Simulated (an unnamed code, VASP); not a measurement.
# The cost of calculations on Al16CN15

The system is a supercell of composition Al16CN15 with a charge of −1 per cell. A run at the HSE06 level (32 atoms, 1×1×1 shifted k mesh) took 23 s in the unnamed code, on one NVIDIA H100 GPU and 2 threads of an AMD EPYC 7R13 (Zen 3), building on an earlier run.

Cell: 32 atoms, edges of 6.260, 6.260 and 10.035 Å, angles of 90°, 90° and 120°, 10.64 Å³ per atom. Single points with forces, run with the unnamed code. Settings: a 1×1×1 shifted k mesh; no spin polarisation. Each one ran with one NVIDIA H100 GPU and 2 threads of an AMD EPYC 7R13 (Zen 3).

| Method | Basis | Gap (eV) | Largest force (eV/Å) | Wall time | Notes |
| --- | --- | --- | --- | --- | --- |
| PBE | PAW (an earlier set), 550 eV | 4.74 | 0.012 | 1.7 s |  |
| r²SCAN | PAW (an earlier set), 500 eV | 5.29 | 0.028 | 2.0 s |  |
| HSE06 | PAW (an earlier set), 420 eV | 5.97 | 0.061 | 23 s | started from an earlier run; also populations and analysis of states |

No ratio to PBE is drawn for r²SCAN or HSE06, since the runs differ in settings.

Cell: 32 atoms, edges of 6.260, 6.260 and 10.035 Å, angles of 90°, 90° and 120°, 10.64 Å³ per atom. Its atoms' positions may differ from those above. Single points with forces and stress, computed with VASP 6.6.1. Settings: plane waves to 520 eV with PAW (Al, C, N); no spin polarisation.

| Method | k mesh | Largest force (eV/Å) | Hardware | Notes |
| --- | --- | --- | --- | --- |
| PBE | 1×1×1 | 0.736 | 1 MPI rank, Intel Xeon (Emerald Rapids) |  |
| r²SCAN | 1×1×1 shifted | 0.255 | 1 MPI rank, Intel Xeon Platinum 8488C (Sapphire Rapids) |  |
| HSE06 | 1×1×1 shifted | 0.073 | 1 MPI rank, Intel Xeon | PRECFOCK = Fast; symmetry off |

Each step of the HSE06 (VASP) run was launched with `mpirun -np 1 vasp_std > vasp.out`.

Each time is the wall time of a single run on a shared host, where other jobs can slow it. Other jobs may have used the GPU too. The unnamed code was a development build of December 2026, and later builds may differ in speed. Gaps lie between the cell's highest filled and lowest empty level on the k mesh. The 1×1×1 mesh is coarse, and a denser one would cost more. The results hold for the settings shown, and need not be converged.
